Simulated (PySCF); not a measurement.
# The cost of calculations on C8H8F

C8H8F (SMILES FC[CH+]c1ccccc1) has 17 atoms, and is taken here with a charge of +1 and with spin multiplicity 1. A TDDFT calculation at the PBE0/def2-SVPD level (247 basis functions) needed 59 s in PySCF, on 1 thread of an Intel Xeon Platinum 8259CL (Cascade Lake).

Neighbour distances: C–F 1.35 Å, C–C 1.37 to 1.46 Å, C–H 1.08 to 1.11 Å. TDDFT calculations with polarisability, computed with PySCF 2.14.0 (with in-house routines). Settings: density fitting. Each run used 1 thread of an Intel Xeon Platinum 8259CL (Cascade Lake).
- PBE0 (def2-SVPD, 247 functions; 6 singlets and 2 triplets): 59 s; lowest singlet excitation 3.13 eV, HOMO–LUMO gap 4.02 eV
- WP04 (3-21G, 97 functions; 3 singlets and 2 triplets; also fields on a grid): 23 s; lowest singlet excitation 2.96 eV, HOMO–LUMO gap 3.12 eV

No ratio is drawn from the two times, since the runs differ in settings.

Times are wall-clock times, each measured once on a shared host, where other jobs can slow it. Results belong to these settings; their convergence is not shown here.
